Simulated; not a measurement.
# The cost of calculations on C2H6B2F2

C2H6B2F2 (SMILES CB(C)B(F)F) has 12 atoms, and is taken here as neutral and with spin multiplicity 1. A run at the CCSD(T)/def2-SVP level (114 basis functions) finished in 18 s, on 2 threads of an Arm Neoverse V1. Every run below took under a minute.

Neighbour distances: B–F 1.34 Å, B–C 1.57 Å, B–B 1.71 Å, C–H 1.11 to 1.12 Å. Single points, computed with an electronic-structure code. Hardware for each run: 2 threads of an Arm Neoverse V1.

| Method | Basis | Energy (hartree) | Correlation energy (hartree) | HOMO–LUMO gap (eV) | Dipole (D) | Wall time | Notes |
| --- | --- | --- | --- | --- | --- | --- | --- |
| PBE0 | def2-SVPD (174 functions) | −328.73761 | – | 7.24 | 2.07 | 5.4 s | also forces |
| MP2 | def2-TZVPP (270 functions) | −328.77615 | −1.03747 | – | – | 6.9 s | 6 frozen orbitals |
| CCSD(T) | def2-SVP (114 functions) | −328.23278 | −0.88514 | – | – | 18 s | 6 frozen orbitals |

No ratio to PBE0/def2-SVPD is drawn for MP2/def2-TZVPP or CCSD(T)/def2-SVP, since the runs differ in settings.

Another geometry was used too. Neighbour distances: B–F 1.33 Å, B–C 1.57 Å, B–B 1.70 Å, C–H 1.09 Å. Single point, computed with an electronic-structure code. Settings: def2-SVP (114 functions); no search from other starts. r²SCAN-D4 took 1.8 s on 2 threads of an Arm Neoverse V1. Result: energy −328.90214 hartree.

The CCSD(T)/def2-SVP run was launched with `dft run input.yaml --threads 2 --pin off --max-ram 4350MiB --events-out events.jsonl --progress --plain --runs-dir runs`.

Times are wall-clock times, each measured once on a shared host, where other jobs can slow it. The times of the program are those of a development build of December 2026. Unless noted, its times include a search for a lower state from other starts. Results belong to these settings; their convergence is not shown here.
